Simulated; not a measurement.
# How long does r²SCAN take for MgGe2N2?

The system is a crystal of composition MgGe2N2. A run at the r²SCAN level (5 atoms, 12×12×12 k mesh) took 47 s, on 1 thread of an Intel Xeon Platinum 8259CL (Cascade Lake). Every run below took under five minutes.

Cell: 5 atoms, space group R-3m, edges of 9.742 Å, angles of 18°, 15.41 Å³ per atom. Single points with forces and stress, run with an electronic-structure code. Settings: a 12×12×12 k mesh; no spin polarisation. Each run used 1 thread of an Intel Xeon Platinum 8259CL (Cascade Lake).
- PBE (plane waves to 420 eV with PAW; also bands on a path, DOS, Bader charges and populations): 2.4 min; gap 1.58 eV, pressure 0.0 GPa, largest force 0.000 eV/Å
- r²SCAN (plane waves to 500 eV with PAW): 47 s; gap 1.90 eV, pressure −3.3 GPa, largest force 0.406 eV/Å

No ratio is drawn from the two times, since the runs differ in settings.

The r²SCAN run was launched with `dft run input.yaml --threads 1 --pin off --max-ram 2560MiB --backend cpu --events-out ev --progress --plain --runs-dir out`.

Times are wall-clock times, each measured once on a shared host, where other jobs can slow it. The times of the program are those of a development build of December 2026. Gaps are read on the k mesh, which can miss the band edges. Results belong to these settings; their convergence is not shown here.
